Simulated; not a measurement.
# Al3O3 at 8 levels of theory: results, times and hardware

Al3O3 has 6 atoms, and is taken here with a charge of +1 and with spin multiplicity 1. A run at the CCSD(T)/def2-TZVPP level (219 basis functions) finished in 66 s, on 4 threads of an Arm Neoverse V1, building on an earlier run. Every run below took under five minutes.

Neighbour distances: Al–O 1.60 to 1.80 Å. Single points, run with an electronic-structure code. Settings: no search from other starts. Each one ran with 4 threads of an Arm Neoverse V1.

| Method | Basis | Energy (hartree) | Correlation energy (hartree) | HOMO–LUMO gap (eV) | Wall time | Notes |
| --- | --- | --- | --- | --- | --- | --- |
| LDA | def2-TZVP (204 functions) | −948.26689 | – | 0.82 | 1.0 s | started from an earlier run |
| BLYP-D4 | def2-TZVP (204 functions) | −953.02736 | – | 0.82 | 1.6 s | started from an earlier run |
| r²SCAN-D4 | def2-TZVP (204 functions) | −952.80044 | – | 1.32 | 3.2 s | started from an earlier run |
| HF | STO-3G (42 functions) | −938.49613 | – | 11.52 | 0.15 s |  |
| B3LYP-D4 | def2-TZVP (204 functions) | −953.06579 | – | 2.38 | 2.4 s | started from an earlier run |
| PBE0-D4 | def2-TZVP (204 functions) | −952.40259 | – | 2.86 | 2.9 s | started from an earlier run |
| MP2 | def2-TZVP (204 functions) | −951.27216 | −0.88706 | – | 2.2 s | 18 frozen orbitals; started from an earlier run |
| CCSD(T) | def2-TZVPP (219 functions) | −951.30927 | −0.92341 | – | 66 s | 18 frozen orbitals; started from an earlier run |

No ratio to LDA/def2-TZVP is drawn for the higher levels, because of different settings or a start from an earlier run.

The CCSD(T)/def2-TZVPP run was launched with `dft run in.yaml --threads 4 --pin off --events-out ev --progress --plain --max-ram 4787MiB`.

Times are wall-clock times, each measured once on a host shared with other jobs, which makes it rough. The times of the program are those of a development build of December 2026. Results belong to these settings; their convergence is not shown here.
